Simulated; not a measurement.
How long does r²SCAN take for V2Bi4O11?

The system is a periodic cell of composition V2Bi4O11. A run at the r²SCAN level (17 atoms, 4×4×3 k mesh) needed 2.9 min, on 1 thread of an AMD EPYC 7R43 (Zen 3). Every run below took under five minutes.

Cell: 17 atoms, space group P1, edges of 5.576, 5.654 and 8.063 Å, angles of 69.6°, 89.1° and 88.6°, 14.01 Å³ per atom. Single points with forces, stress, populations and field gradients, run with an electronic-structure code. Settings: a 4×4×3 k mesh; no spin polarisation. Hardware for each run: 1 thread of an AMD EPYC 7R43 (Zen 3).

Method  Basis        Gap (eV)  Pressure (GPa)  Largest force (eV/Å)  Wall time
PBE     PAW, 420 eV  2.43      3.9             0.243                 80 s
r²SCAN  PAW, 500 eV  2.67      −0.8            0.617                 2.9 min

No ratio is drawn from the two times, since the runs differ in settings.

The r²SCAN run was launched with:
    dft run input.yaml --threads 1 --pin off --max-ram 2560MiB --backend cpu --events-out ev --progress --plain --runs-dir out

Times are wall-clock times, each measured once on a host shared with other jobs, which makes it rough. The times of the program are those of a development build of December 2026. Gaps are read on the k mesh, which can miss the band edges. Results belong to these settings; their convergence is not shown here.
